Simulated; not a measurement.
# C5H7ClO2 at 2 levels of theory: results, times and hardware

C5H7ClO2 (SMILES C=CC(=O)OCCCl) has 15 atoms, and is taken here as neutral and with spin multiplicity 1. A run at the r²SCAN-D4/def2-SVP level (151 basis functions) finished in 2.4 s, on 4 threads of an Arm Neoverse V1.

Neighbour distances: C–Cl 1.78 Å, C–O 1.21 to 1.42 Å, C–C 1.33 to 1.52 Å, C–H 1.08 to 1.10 Å. Single points, run with an electronic-structure code. Each run used 4 threads of an Arm Neoverse V1.
- r²SCAN-D4 (def2-SVP, 151 functions; no search from other starts): 2.4 s; energy −804.76107 hartree
- HF (STO-3G, 51 functions): 0.24 s; energy −793.32136 hartree

No ratio is drawn from the two times, since the runs differ in settings.

The r²SCAN-D4/def2-SVP run was launched with `dft run input.yaml --threads 4 --pin off --max-ram 7830MiB --events-out events.jsonl --progress --plain --runs-dir runs`.

Each time is the wall time of a single run on a host shared with other jobs, which makes it rough. The program was a development build of December 2026, and later builds may differ in speed. Unless noted, its times include a search for a lower state from other starts. Results belong to these settings; their convergence is not shown here.
